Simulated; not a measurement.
In2Se3: results and run times by method

The system is a periodic cell of composition In2Se3 with a charge of +1 per cell. A run at the r²SCAN level (5 atoms, 10×10×4 k mesh) needed 2.2 min, on 1 thread of a virtual AMD Turin (Zen 5). Every run below took under five minutes.

Cell: 5 atoms, edges of 3.975, 3.976 and 9.864 Å, angles of 89.8°, 89.9° and 60°, 27.01 Å³ per atom. Single points with forces and stress, run with an electronic-structure code. Settings: a 10×10×4 k mesh; no spin polarisation.

Method  Basis        Gap (eV)  Largest force (eV/Å)  Wall time  Hardware
PBE     PAW, 420 eV  none      0.337                 2.3 min    1 thread, AMD EPYC (Zen 3)
PBEsol  PAW, 420 eV  none      0.086                 23 s       1 thread, AMD EPYC 9R45 (Zen 5)
r²SCAN  PAW, 500 eV  none      0.146                 2.2 min    1 thread, virtual AMD Turin (Zen 5)

No ratio to PBE is drawn for r²SCAN, since the runs differ in hardware and settings.

The r²SCAN run was launched with:
    dft run input.yaml --threads 1 --pin off --max-ram 2560MiB --backend cpu --events-out ev --progress --plain --runs-dir out

Each time is the wall time of a single run on a host shared with other jobs, which makes it rough. The times of the program are those of a development build of December 2026. The results hold for the settings shown, and need not be converged.
